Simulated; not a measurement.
# The cost of calculations on GaAlPH

GaAlPH has 4 atoms, and is taken here with a charge of +1 and with spin multiplicity 2. A run at the CCSDT(Q)/cc-pVDZ level (68 basis functions) finished in 13 s, on one NVIDIA H100 GPU and 2 threads of an AMD EPYC 7R13 (Zen 3). Every run below took under a minute.

Neighbour distances: Ga–P 2.07 Å, Ga–Al 2.35 Å, Al–H 1.58 Å. Single points, run with an electronic-structure code. Settings: cc-pVDZ (68 functions).

| Method | Energy (hartree) | Correlation energy (hartree) | Wall time | Hardware | Notes |
| --- | --- | --- | --- | --- | --- |
| PBE | −2508.27588 | – | 12 s | 1 thread, AMD EPYC 7R13 (Zen 3) | unrestricted |
| r²SCAN | −2508.78963 | – | 29 s | 1 thread, AMD EPYC 7R13 (Zen 3) | unrestricted |
| HF | −2506.15784 | – | 9.5 s | 1 thread, AMD EPYC 7R13 (Zen 3) | unrestricted |
| B3LYP | −2508.94598 | – | 7.0 s | 1 thread, AMD EPYC 7R13 (Zen 3) | unrestricted |
| HSE06 | −2508.34839 | – | 9.0 s | 1 thread, AMD EPYC 7R13 (Zen 3) | unrestricted |
| PBE0 | −2508.36081 | – | 8.0 s | 1 thread, AMD EPYC 7R13 (Zen 3) | unrestricted |
| B2PLYP | −2508.18700 | – | 21 s | 1 thread, AMD EPYC 7R13 (Zen 3) | 24 frozen orbitals; unrestricted |
| RPA@PBE | −2506.47621 | −0.38019 | 16 s | 1 thread, AMD EPYC 7R13 (Zen 3) | 24 frozen orbitals; unrestricted |
| CCSD(T) | −2506.37313 | −0.21529 | 48 s | 1 thread, AMD EPYC 7R13 (Zen 3) | 24 frozen orbitals; unrestricted |
| CCSDT(Q) | −2506.37898 | −0.24475 | 13 s | 1 × NVIDIA H100 + 2 threads, AMD EPYC 7R13 (Zen 3) | 24 frozen orbitals; restricted open-shell |

No ratio to PBE is drawn for the higher levels, because of different hardware or settings or searches for a lower state. ⟨S²⟩ of the unrestricted determinant reaches 1.54, against 0.75 for a pure spin state. The T1 diagnostic reaches 0.079, so coupled cluster is less dependable here than usual.

The CCSDT(Q) run was launched with `dft run in.yaml --threads 2 --pin off --events-out ev --progress --plain --max-ram 24576MiB --backend cuda --devices 0, --max-vram 18GiB`.

Each time is the wall time of a single run on a shared host, where other jobs can slow it. Other jobs may have used the GPU too. The program was a development build of December 2026, and later builds may differ in speed. Unless noted, its times include a search for a lower state from other starts. The results hold for the settings shown, and need not be converged.
